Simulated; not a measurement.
# Ru4Si3: results and run times by method

The system is a crystal of composition Ru4Si3. A run at the r²SCAN level (7 atoms, 14×14×14 k mesh) took 54 s, on 1 thread of an Intel Xeon Gold 6455B (Sapphire Rapids). Every run below took under five minutes.

Cell: 7 atoms, space group I4/mmm, edges of 10.811 Å, angles of 164.5°, 164.5° and 22°, 12.86 Å³ per atom. Single points with forces and stress, computed with an electronic-structure code. Settings: a 14×14×14 k mesh; no spin polarisation. Each run used 1 thread of an Intel Xeon Gold 6455B (Sapphire Rapids).
- PBE (plane waves to 420 eV with PAW; also bands on a path, DOS, Bader charges, populations and fields on a grid): 2.1 min; no gap, pressure 0.0 GPa, largest force 0.004 eV/Å
- r²SCAN (plane waves to 500 eV with PAW): 54 s; no gap, pressure −6.0 GPa, largest force 0.124 eV/Å

No cost ratio is given, since the runs differ in settings.

The r²SCAN run was launched with `dft run input.yaml --threads 1 --pin off --max-ram 2560MiB --backend cpu --events-out ev --progress --plain --runs-dir out`.

Each time is the wall time of a single run on a shared host, where other jobs can slow it. The times of the program are those of a development build of December 2026. The results hold for the settings shown, and need not be converged.
